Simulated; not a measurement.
# Timings for BaSrLaBiO6: PBE, HSE06 and more

The system is a crystal of composition BaSrLaBiO6. A run at the HSE06 level (10 atoms, 4×4×4 k mesh) finished in 73 s, on 8 threads of an Arm Neoverse V2. Every run below took under five minutes.

Cell: 10 atoms, space group F-43m, edges of 6.221 Å, angles of 60°, 17.03 Å³ per atom. Single points with forces, stress and bands on a path, run with an electronic-structure code. Settings: no spin polarisation. Each one ran with 8 threads of an Arm Neoverse V2.

| Method | Basis | k mesh | Gap (eV) | Pressure (GPa) | Largest force (eV/Å) | Wall time | Notes |
| --- | --- | --- | --- | --- | --- | --- | --- |
| PBE | PAW, 420 eV | 6×6×6 | 2.63 | 2.8 | 0.388 | 5.3 s | also fields on a grid |
| r²SCAN | PAW, 500 eV | 6×6×6 | 3.01 | 0.0 | 0.001 | 5.0 s |  |
| HSE06 | PAW, 420 eV | 4×4×4 | 3.90 | −1.3 | 0.205 | 73 s | also fields on a grid |
| PBE0 | PAW, 420 eV | 4×4×4 | 4.64 | −1.3 | 0.228 | 73 s | also fields on a grid |

No ratio to PBE is drawn for r²SCAN, HSE06 or PBE0, since the runs differ in settings.

Starting cell: 10 atoms, space group F-43m, edges of 6.271 Å, angles of 60°, 17.44 Å³ per atom. Relaxation of cell and atoms, computed with an electronic-structure code. Settings: plane waves to 500 eV with PAW; a 4×4×4 k mesh; no spin polarisation. r²SCAN took 8.8 s on 8 threads of an Arm Neoverse V2. Result: relaxed volume 17.03 Å³/atom, gap 3.01 eV.

The HSE06 run was launched with `dft run input.yaml --threads 8 --pin off --max-ram 11059MiB --backend cpu --events-out ev --progress --plain --runs-dir out`.

Each time is the wall time of a single run on a host shared with other jobs, which makes it rough. The times of the program are those of a development build of December 2026. Gaps are read on the k mesh, which can miss the band edges. Results belong to these settings; their convergence is not shown here.
